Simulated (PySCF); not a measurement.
The cost of calculations on C7H6BF3O3

C7H6BF3O3 (SMILES OB(O)c1cccc(OC(F)(F)F)c1) has 20 atoms, and is taken here as neutral and with spin multiplicity 1. An NMR calculation at the B3LYP/pcSseg-1 level (268 basis functions) needed 3.3 min in PySCF, on 1 thread of an Intel Xeon Platinum 8375C (Ice Lake).

Neighbour distances include: C–F 1.33 to 1.35 Å, C–O 1.31 to 1.42 Å, B–O 1.35 to 1.36 Å, C–C 1.38 to 1.39 Å. NMR calculations, computed with PySCF 2.14.0 (with in-house routines). Settings: pcSseg-1 (268 functions); density fitting. Hardware for each run: 1 thread of an Intel Xeon Platinum 8375C (Ice Lake).

Method  Mean C shielding (ppm)  Mean H shielding (ppm)  HOMO–LUMO gap (eV)  Wall time
PBE     45.3                    24.93                   4.68                5.1 min
B3LYP   42.4                    25.12                   6.19                3.3 min
PBE0    48.5                    24.89                   6.59                3.9 min

No ratio to PBE is drawn for B3LYP or PBE0, because of possibly different loads on the hosts. A busy host probably lengthened the runs of PBE, B3LYP and PBE0.

Times are wall-clock times, each measured once on a host shared with other jobs, which makes it rough. The results hold for the settings shown, and need not be converged.
